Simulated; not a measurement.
# How long does r²SCAN take for C5H7BS?

C5H7BS (SMILES CC1=CC=C(S)B1) has 14 atoms, and is taken here as neutral and with spin multiplicity 1. A run at the r²SCAN-D4/def2-SVP level (137 basis functions) needed 2.3 s, on 2 threads of an Intel Xeon Platinum 8488C (Sapphire Rapids). Every run below took under ten seconds.

Neighbour distances include: C–S 1.76 Å, C–C 1.34 to 1.49 Å, B–C 1.57 to 1.58 Å, S–H 1.33 Å. Single points, run with an electronic-structure code. Each run used 2 threads of an Intel Xeon Platinum 8488C (Sapphire Rapids).
- r²SCAN-D4 (def2-SVP, 137 functions; no search from other starts): 2.3 s; energy −617.27701 hartree, HOMO–LUMO gap 1.13 eV
- HF (STO-3G, 46 functions): 0.30 s; energy −608.58419 hartree

No cost ratio is given, since the runs differ in settings.

The r²SCAN-D4/def2-SVP run was launched with `dft run input.yaml --threads 2 --pin off --max-ram 5220MiB --events-out events.jsonl --progress --plain --runs-dir runs`.

Each time is the wall time of a single run on a shared host, where other jobs can slow it. The program was a development build of December 2026, and later builds may differ in speed. Unless noted, its times include a search for a lower state from other starts. Results belong to these settings; their convergence is not shown here.
